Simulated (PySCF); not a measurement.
# The cost of calculations on C6H11FO

C6H11FO (SMILES FC1CCCCOC1) has 19 atoms, and is taken here as neutral and with spin multiplicity 1. An NMR calculation at the B3LYP/pcSseg-1 level (191 basis functions) finished in 28 s in PySCF, on 1 thread of an Arm Neoverse V2.

Neighbour distances: C–F 1.39 Å, C–O 1.40 to 1.42 Å, C–C 1.53 to 1.54 Å, C–H 1.09 to 1.10 Å. NMR calculations with field gradients, run with PySCF 2.14.0 (with in-house routines). Settings: pcSseg-1 (191 functions); density fitting. Each run used 1 thread of an Arm Neoverse V2.

| Method | Mean C shielding (ppm) | Mean H shielding (ppm) | HOMO–LUMO gap (eV) | Wall time |
| --- | --- | --- | --- | --- |
| B3LYP | 122.5 | 28.94 | 8.12 | 28 s |
| PBE0 | 129.4 | 28.85 | 8.68 | 29 s |

Times are wall-clock times, each measured once on a host shared with other jobs, which makes it rough. Results belong to these settings; their convergence is not shown here.
